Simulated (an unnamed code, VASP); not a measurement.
# How long does HSE06 take for Sr6Ca2F16?

The system is an interface cell of composition Sr6Ca2F16. A run at the HSE06 level (24 atoms, 4×4×1 k mesh) needed 64 s in the unnamed code, on 7 threads of an Arm Neoverse V2.

Cell: 24 atoms, edges of 3.833, 3.833 and 23.513 Å, angles of 90°. Single points with forces, populations and analysis of states, run with the unnamed code. Settings: a 4×4×1 k mesh; no spin polarisation. Each run used 7 threads of an Arm Neoverse V2.
- r²SCAN (plane waves to 500 eV with PAW): 6.6 s; gap 7.68 eV, largest force 0.037 eV/Å
- HSE06 (plane waves to 420 eV with PAW): 64 s; gap 9.15 eV, largest force 0.006 eV/Å

No cost ratio is given, since the runs differ in settings.

The cell is the same as above. Single points with forces and stress, run with VASP 6.6.1. Settings: no spin polarisation. Each one ran with 1 MPI rank on an AMD EPYC (Zen 5).
- PBEsol (plane waves to 520 eV with PAW (Ca_sv, F, Sr_sv); 6×6×1 mesh): gap 6.86 eV, largest force 0.013 eV/Å
- r²SCAN (plane waves to 580 eV with PAW (Ca_sv, F, Sr_sv); 4×4×1 mesh; also fields on a grid): gap 7.66 eV, largest force 0.029 eV/Å

r²SCAN includes a first step with PBE.

Each step of the r²SCAN (VASP) run was launched with `mpirun -np 1 vasp_std > vasp.out`.

Each time is the wall time of a single run on a shared host, where other jobs can slow it. The times of the unnamed code are those of a development build of December 2026. Gaps lie between the cell's highest filled and lowest empty level on the k mesh. Results belong to these settings; their convergence is not shown here.
